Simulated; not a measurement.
Timings for BSiH3O2: HF and r²SCAN

BSiH3O2 (SMILES BO[SiH]=O) has 7 atoms, and is taken here as neutral and with spin multiplicity 1. A run at the r²SCAN-D4/def2-SVP level (75 basis functions) needed 1.7 s, on 1 thread of an Arm Neoverse V1. Every run below took under ten seconds.

Neighbour distances: Si–O 1.50 to 1.59 Å, B–O 1.31 Å, Si–H 1.44 Å, B–H 1.18 Å. Single points, run with an electronic-structure code. Hardware for each run: 1 thread of an Arm Neoverse V1.

Method     Basis                    Energy (hartree)  Wall time  Notes
r²SCAN-D4  def2-SVP (75 functions)  −466.30118        1.7 s      no search from other starts
HF         STO-3G (27 functions)    −459.38968        0.14 s

No ratio is drawn from the two times, since the runs differ in settings.

The r²SCAN-D4/def2-SVP run was launched with:
    dft run input.yaml --threads 1 --pin off --max-ram 2610MiB --events-out events.jsonl --progress --plain --runs-dir runs

Times are wall-clock times, each measured once on a host shared with other jobs, which makes it rough. The times of the program are those of a development build of December 2026. Unless noted, its times include a search for a lower state from other starts. The results hold for the settings shown, and need not be converged.
